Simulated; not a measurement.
# Timings for C2H7BSi: revPBE, MP2 and more

C2H7BSi has 11 atoms, and is taken here with a charge of +1 and with spin multiplicity 2. A run at the MP2/aug-pcseg-2 level (349 basis functions) took 56 s, on 2 threads of an Arm Neoverse V2. Every run below took under a minute.

Neighbour distances include: Si–C 1.91 Å, B–Si 2.02 Å, C–C 1.56 Å, B–C 1.57 Å. Single points, run with an electronic-structure code. Settings: unrestricted. Each one ran with 2 threads of an Arm Neoverse V2.
- revPBE-D3(BJ) (STO-3G, 31 functions; also forces): 1.9 s; energy −389.75413 hartree
- r²SCAN0-D3(BJ) (cc-pVDZ, 95 functions): 7.5 s; energy −394.25738 hartree
- MP2 (aug-pcseg-2, 349 functions; 8 frozen orbitals): 56 s; energy −393.61822 hartree, correlation energy −0.52799 hartree

No ratio to revPBE-D3(BJ)/STO-3G is drawn for r²SCAN0-D3(BJ)/cc-pVDZ or MP2/aug-pcseg-2, since the runs differ in settings.

The MP2/aug-pcseg-2 run was launched with `dft run in.yaml --threads 2 --pin off --events-out ev --progress --plain --max-ram 4352MiB`.

Times are wall-clock times, each measured once on a shared host, where other jobs can slow it. The times of the program are those of a development build of December 2026. Unless noted, its times include a search for a lower state from other starts. Results belong to these settings; their convergence is not shown here.
